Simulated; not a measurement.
# AgGaTe2: results and run times by method

The system is a crystal of composition AgGaTe2. A run at the r²SCAN level (4 atoms, 6×6×6 k mesh) finished in 15 s, on 2 threads of an Arm Neoverse V2. Every run below took under a minute.

Cell: 4 atoms, space group R3m, edges of 7.665 Å, angles of 33.9°, 31.29 Å³ per atom. Single points with forces and stress, computed with an electronic-structure code. Settings: a 6×6×6 k mesh; no spin polarisation. Hardware for each run: 2 threads of an Arm Neoverse V2.

| Method | Basis | Gap (eV) | Pressure (GPa) | Largest force (eV/Å) | Wall time | Notes |
| --- | --- | --- | --- | --- | --- | --- |
| PBE | PAW, 420 eV | none | 1.4 | 0.268 | 9.4 s | also bands on a path |
| r²SCAN | PAW, 500 eV | none | 0.0 | 0.004 | 15 s |  |

No ratio is drawn from the two times, since the runs differ in settings.

The r²SCAN run was launched with `dft run input.yaml --threads 2 --pin off --max-ram 2764MiB --backend cpu --events-out ev --progress --plain --runs-dir out`.

Each time is the wall time of a single run on a host shared with other jobs, which makes it rough. The program was a development build of December 2026, and later builds may differ in speed. The results hold for the settings shown, and need not be converged.
